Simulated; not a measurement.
In11P11H28: results and run times by method

In11P11H28 has 50 atoms, and is taken here with a charge of −1 and with spin multiplicity 2. A run at the PBE0-D4/def2-SVP level (624 basis functions) needed 45 s, on one NVIDIA H100 GPU and 4 threads of an AMD EPYC 7R13 (Zen 3).

Neighbour distances: In–P 2.53 to 2.67 Å, In–H 1.73 to 1.75 Å, P–H 1.43 Å. Single points, computed with an electronic-structure code. Settings: def2-SVP (624 functions); unrestricted; no search from other starts; density fitting; core potential. Each run used one NVIDIA H100 GPU and 4 threads of an AMD EPYC 7R13 (Zen 3).

Method   Energy (hartree)  Wall time  Notes
PBE-D4   −5860.77356       27 s       started from an earlier run
PBE0-D4  −5861.14467       45 s

No cost ratio is given, since the runs differ in settings. The highest filled level lies above zero in at least one run, where the extra charge is then held only by the finite basis.

The PBE0-D4 run was launched with:
    dft run in.yaml --threads 4 --pin off --events-out ev --progress --plain --max-ram 66560MiB --backend cuda --devices 0, --max-vram 37GiB

Each time is the wall time of a single run on a host shared with other jobs, which makes it rough. Other jobs may have used the GPU too. The program was a development build of December 2026, and later builds may differ in speed. Results belong to these settings; their convergence is not shown here.
